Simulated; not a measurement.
# The cost of calculations on Si48C47Cl

The system is a supercell of composition Si48C47Cl with a charge of +2 per cell. A run at the HSE06 level (96 atoms, 1×1×1 shifted k mesh) took 5.4 min, on 8 threads of an Intel Xeon Platinum 8259CL (Cascade Lake), building on an earlier run. Every run below took under ten minutes.

Cell: 96 atoms, edges of 10.718, 10.718 and 10.129 Å, angles of 90°, 90° and 120°, 10.50 Å³ per atom. Single points with forces, computed with an electronic-structure code. Settings: spin-polarised; total moment held. Hardware for each run: 8 threads of an Intel Xeon Platinum 8259CL (Cascade Lake).
- PBE (plane waves to 420 eV with PAW (an earlier set); 2×2×2 shifted mesh; started from an earlier run; also populations, field gradients and analysis of states): 81 s; gap 0.19 eV, largest force 0.170 eV/Å, net moment 1.00 μB
- r²SCAN (plane waves to 500 eV with PAW (an earlier set); 1×1×1 shifted mesh): 43 s; gap 0.80 eV, largest force 0.340 eV/Å, net moment 1.00 μB
- HSE06 (plane waves to 420 eV with PAW (an earlier set); 1×1×1 shifted mesh; started from an earlier run; also populations, field gradients and analysis of states): 5.4 min; largest force 0.329 eV/Å

No ratio to PBE is drawn for r²SCAN or HSE06, since the runs differ in settings. At one k point in this cell, the results of HSE06 may be off.

The HSE06 run was launched with `dft run input.yaml --threads 8 --pin off --max-ram 18841MiB --backend cpu --events-out ev --progress --plain --runs-dir out`.

Times are wall-clock times, each measured once on a shared host, where other jobs can slow it. The program was a development build of December 2026, and later builds may differ in speed. With spin, its times can include a search for a lower state. Gaps lie between the cell's highest filled and lowest empty level on the k mesh. Results belong to these settings; their convergence is not shown here.
